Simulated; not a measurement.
# CdAl35N35: results and run times by method

The system is a supercell of composition CdAl35N35 with a charge of −1 per cell. A run at the HSE06 level (71 atoms, 1×1×1 shifted k mesh) needed 3.1 min, on 8 threads of an Intel Xeon Platinum 8259CL (Cascade Lake), building on an earlier run. Every run below took under five minutes.

Cell: 71 atoms, edges of 9.389, 9.389 and 10.035 Å, angles of 90°, 90° and 120°, 10.79 Å³ per atom. Single points with forces, computed with an electronic-structure code. Settings: a 1×1×1 shifted k mesh; spin-polarised; total moment held. Hardware for each run: 8 threads of an Intel Xeon Platinum 8259CL (Cascade Lake).

| Method | Basis | Gap (eV) | Largest force (eV/Å) | Net moment (μB) | Wall time | Notes |
| --- | --- | --- | --- | --- | --- | --- |
| PBE | PAW (an earlier set), 420 eV | 0.72 | 0.029 | 1.00 | 6.7 s | started from an earlier run |
| r²SCAN | PAW (an earlier set), 500 eV | 1.16 | 0.146 | 1.00 | 28 s |  |
| HSE06 | PAW (an earlier set), 420 eV | 1.48 | 0.275 | 1.00 | 3.1 min | started from an earlier run; also populations, field gradients and analysis of states |

No ratio to PBE is drawn for r²SCAN or HSE06, since the runs differ in settings. The gap is 0.76 eV wider with HSE06 than with PBE.

The HSE06 run was launched with `dft run input.yaml --threads 8 --pin off --max-ram 19783MiB --backend cpu --events-out ev --progress --plain --runs-dir out`.

Each time is the wall time of a single run on a host shared with other jobs, which makes it rough. The program was a development build of December 2026, and later builds may differ in speed. With spin, its times can include a search for a lower state. Gaps lie between the cell's highest filled and lowest empty level on the k mesh. The 1×1×1 mesh is coarse, and a denser one would cost more. Results belong to these settings; their convergence is not shown here.
